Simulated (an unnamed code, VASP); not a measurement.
Timings for ZnGe: PBE and r²SCAN

The system is a crystal of composition ZnGe. A run at the r²SCAN level (2 atoms, 6×6×6 k mesh) took 50 s in VASP, with 1 MPI rank on an AMD EPYC (Zen 4).

Starting cell: 2 atoms, space group Pm-3m, edges of 3.197 Å, angles of 90°, 16.33 Å³ per atom. Relaxation of cell and atoms, run with the unnamed code. Settings: plane waves to 420 eV with PAW; a 6×6×6 k mesh; no spin polarisation; PBE. Result: relaxed volume 17.92 Å³/atom, no gap.

Another cell: 2 atoms, space group Pm-3m, edges of 3.262 Å, angles of 90°, 17.35 Å³ per atom. Single point, computed with VASP 6.6.1. Settings: plane waves to 550 eV with PAW (Ge_d, Zn); a 6×6×6 k mesh; no spin polarisation. r²SCAN took 50 s with 1 MPI rank on an AMD EPYC (Zen 4). Result: no gap, pressure −0.7 GPa.

The time of r²SCAN includes a first step with PBE, which took 10 s.

Each step of the r²SCAN run was launched with:
    mpirun -np 1 vasp_std > vasp.out

Times are wall-clock times, each measured once on a host shared with other jobs, which makes it rough. The unnamed code was a development build of December 2026. The results hold for the settings shown, and need not be converged.
